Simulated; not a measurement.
How long does CCSD(T) take for CH3FSi2?

CH3FSi2 has 7 atoms, and is taken here as neutral and with spin multiplicity 1. A run at the CCSD(T)/def2-TZVPP level (188 basis functions) finished in 25 s, on 2 threads of an Intel Xeon Platinum 8488C (Sapphire Rapids). Every run below took under a minute.

Neighbour distances include: Si–Si 2.50 Å, Si–F 1.60 Å, Si–C 1.75 to 1.76 Å, Si–H 1.48 to 1.60 Å. Single points, run with an electronic-structure code. Settings: def2-TZVPP (188 functions). Each run used 2 threads of an Intel Xeon Platinum 8488C (Sapphire Rapids).

Method     Energy (hartree)  Correlation energy (hartree)  HOMO–LUMO gap (eV)  Wall time  Notes
PBE-D4     −718.37710        –                             –                   1.3 s
r²SCAN-D4  −718.69896        –                             –                   2.5 s
B3LYP-D4   −718.86711        –                             –                   1.8 s
PBE0-D4    −718.43207        –                             5.66                1.9 s
ωB97M-V    −718.73727        –                             –                   4.9 s
CCSD(T)    −717.68589        −0.69534                      –                   25 s       12 frozen orbitals

On like hardware and at like settings, r²SCAN-D4 took about 1.9 times as long as PBE-D4, ωB97M-V about 3.8 times and CCSD(T) about 19 times.

The CCSD(T) run was launched with:
    dft run in.yaml --threads 2 --pin off --events-out ev --progress --plain --max-ram 4352MiB

Each time is the wall time of a single run on a host shared with other jobs, which makes it rough. The times of the program are those of a development build of December 2026. Unless noted, its times include a search for a lower state from other starts. The results hold for the settings shown, and need not be converged.
